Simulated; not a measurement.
# C2H7Si: results and run times by method

C2H7Si has 10 atoms, and is taken here as neutral and with spin multiplicity 2. A run at the PBE0-D4/def2-TZVP level (141 basis functions) took 8.0 s, on 1 thread of an Arm Neoverse V2. Every run below took under ten seconds.

Neighbour distances: Si–C 1.95 Å, C–C 1.53 Å, Si–H 1.49 Å, C–H 1.09 Å. No bond of normal length joins C2H6Si and H, which come within 2.02 Å. Single point with forces, computed with an electronic-structure code. Settings: def2-TZVP (141 functions); unrestricted. PBE0-D4 took 8.0 s on 1 thread of an Arm Neoverse V2. Result: energy −369.63635 hartree, dipole 1.65 D.

Another geometry was used too. Neighbour distances: Si–C 1.96 Å, C–C 1.54 Å, Si–H 1.48 Å, C–H 1.08 to 1.09 Å. No bond of normal length joins C2H6Si and H, which come within 2.01 Å. Single point with forces, run with an electronic-structure code. Settings: def2-TZVP (141 functions); unrestricted. HF took 5.0 s on 1 thread of an Arm Neoverse V2. Result: energy −368.69149 hartree, dipole 1.75 D.

The PBE0-D4 run was launched with `dft run input.yaml --threads 1 --pin off --max-ram 2560MiB --backend cpu --events-out ev --progress --plain --runs-dir out`.

Times are wall-clock times, each measured once on a host shared with other jobs, which makes it rough. The times of the program are those of a development build of December 2026. Unless noted, its times include a search for a lower state from other starts. The results hold for the settings shown, and need not be converged.
